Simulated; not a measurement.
# C4H10GeS: results and run times by method

C4H10GeS (SMILES C[C]1(C)C[S][GeH2]1) has 16 atoms, and is taken here as neutral and with spin multiplicity 1. A run at the CCSD(T)/def2-SVP level (156 basis functions) needed 39 s, on 4 threads of an Arm Neoverse V1.

Neighbour distances include: Ge–S 2.24 Å, Ge–C 1.99 Å, C–S 1.87 Å, C–C 1.53 to 1.56 Å. Single points, computed with an electronic-structure code. Each run used 4 threads of an Arm Neoverse V1.

| Method | Basis | Energy (hartree) | Correlation energy (hartree) | Wall time | Notes |
| --- | --- | --- | --- | --- | --- |
| MP2 | def2-TZVPP (354 functions) | −2631.39017 | −1.13149 | 11 s | 18 frozen orbitals |
| CCSD(T) | def2-SVP (156 functions) | −2630.71759 | −1.03140 | 39 s | 18 frozen orbitals |

No cost ratio is given, since the runs differ in settings.

Another geometry was used too. Neighbour distances include: Ge–S 2.22 Å, Ge–C 2.02 Å, C–S 1.85 Å, C–C 1.52 to 1.54 Å. Single point, computed with an electronic-structure code. Settings: def2-SVP (156 functions); no search from other starts. r²SCAN-D4 took 2.4 s on 4 threads of an Arm Neoverse V1. Result: energy −2633.01208 hartree.

The CCSD(T)/def2-SVP run was launched with `dft run input.yaml --threads 4 --pin off --max-ram 7830MiB --events-out events.jsonl --progress --plain --runs-dir runs`.

Times are wall-clock times, each measured once on a host shared with other jobs, which makes it rough. The program was a development build of December 2026, and later builds may differ in speed. Unless noted, its times include a search for a lower state from other starts. The results hold for the settings shown, and need not be converged.
